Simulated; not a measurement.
C6H7Cl: results and run times by method

C6H7Cl (SMILES C=CC(=C)C=CCl) has 14 atoms, and is taken here as neutral and with spin multiplicity 1. A run at the r²SCAN-D4/def2-SVP level (137 basis functions) took 5.7 s, on 2 threads of an Intel Xeon at 2.5 GHz (Skylake/Cascade Lake). Every run below took under ten seconds.

Neighbour distances: C–Cl 1.72 Å, C–C 1.33 to 1.47 Å, C–H 1.08 Å. Single points, run with an electronic-structure code. Each run used 2 threads of an Intel Xeon at 2.5 GHz (Skylake/Cascade Lake).

Method     Basis                     Energy (hartree)  HOMO–LUMO gap (eV)  Wall time  Notes
r²SCAN-D4  def2-SVP (137 functions)  −692.49188        4.02                5.7 s      no search from other starts
HF         STO-3G (46 functions)     −682.95393        –                   0.95 s

No ratio is drawn from the two times, since the runs differ in settings.

The r²SCAN-D4/def2-SVP run was launched with:
    dft run input.yaml --threads 2 --pin off --max-ram 5220MiB --events-out events.jsonl --progress --plain --runs-dir runs

Times are wall-clock times, each measured once on a shared host, where other jobs can slow it. The program was a development build of December 2026, and later builds may differ in speed. Unless noted, its times include a search for a lower state from other starts. The results hold for the settings shown, and need not be converged.
